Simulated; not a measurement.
# C16H34: results and run times by method

C16H34 has 50 atoms, and is taken here as neutral and with spin multiplicity 1. A run at the CCSD(T)/6-31g level needed 11 s, on 32 threads of an Intel Xeon 6975P-C (Granite Rapids). Every run below took under a minute.

Neighbour distances: C–C 1.53 Å, C–H 1.09 to 1.10 Å. Single points, run with an electronic-structure code.
- MP2 (aug-cc-pvdz): 11 s on 96 threads of an Intel Xeon 6975P-C (Granite Rapids); energy −628.17577 hartree
- CCSD(T) (6-31g): 11 s on 32 threads of an Intel Xeon 6975P-C (Granite Rapids); energy −627.15144 hartree

No ratio is drawn from the two times, since the runs differ in hardware and settings.

The CCSD(T)/6-31g run was launched with `dft run input.yaml --threads 32 --backend cpu --events-out ev --progress --plain --runs-dir out`.

Times are wall-clock times, each measured once on a host that no other job shared. The program was a development build of December 2026, and later builds may differ in speed. Unless noted, its times include a search for a lower state from other starts. The results hold for the settings shown, and need not be converged.
